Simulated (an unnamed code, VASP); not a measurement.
# Ir9Al9: PBEsol and r²SCAN

The system is a slab of composition Ir9Al9. A relaxation of the atoms at the r²SCAN+rVV10 level (18 atoms, 8×7×1 k mesh) finished in 7.9 min in the unnamed code, on 4 threads of an Arm Neoverse V1.

Starting cell: 18 atoms, edges of 4.223, 5.172 and 23.752 Å, angles of 90°. Relaxation of the atoms, computed with the unnamed code. Settings: plane waves to 500 eV with PAW (an earlier set); an 8×7×1 k mesh; no spin polarisation. r²SCAN+rVV10 took 7.9 min on 4 threads of an Arm Neoverse V1. Result: no gap.

Another structure of this composition: 18 atoms, edges of 4.227, 5.177 and 23.762 Å, angles of 90°. Single point with forces and stress, computed with VASP 6.6.1. Settings: plane waves to 400 eV with PAW (Al, Ir); a 16×12×1 k mesh; no spin polarisation; PBEsol. Result: no gap, largest force 0.065 eV/Å.

The r²SCAN+rVV10 run was launched with `dft run input.yaml --threads 4 --pin off --max-ram 10240MiB --backend cpu --events-out ev --progress --plain --runs-dir out`.

Times are wall-clock times, each measured once on a host shared with other jobs, which makes it rough. The times of the unnamed code are those of a development build of December 2026. The results hold for the settings shown, and need not be converged.
